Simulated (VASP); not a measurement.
How long does r²SCAN take for AcHg3?

The system is a crystal of composition AcHg3. A run at the r²SCAN level (4 atoms, 10×10×10 k mesh) took 26 min in VASP, with 1 MPI rank on an Intel Xeon (Emerald Rapids).

Cell: 4 atoms, space group Fm-3m, edges of 5.419 Å, angles of 120°, 120° and 90°, 28.14 Å³ per atom. Single points with forces, stress and fields on a grid, run with VASP 6.6.1. Settings: a 10×10×10 k mesh; no spin polarisation.

Method  Basis                 Gap (eV)  Pressure (GPa)  Wall time  Hardware
LDA     PAW (Ac, Hg), 500 eV  none      −5.3            3.0 min    1 MPI rank, Intel Xeon
PBEsol  PAW (Ac, Hg), 500 eV  none      −3.5            3.1 min    1 MPI rank, Intel Xeon
r²SCAN  PAW (Ac, Hg), 800 eV  none      −1.0            26 min     1 MPI rank, Intel Xeon (Emerald Rapids)

No ratio to LDA is drawn for r²SCAN, since the runs differ in hardware and settings. The time of r²SCAN includes a first step with PBE, which took 6.0 min.

Each step of the r²SCAN run was launched with:
    mpirun -np 1 vasp_std > vasp.out

Times are wall-clock times, each measured once on a shared host, where other jobs can slow it. The results hold for the settings shown, and need not be converged.
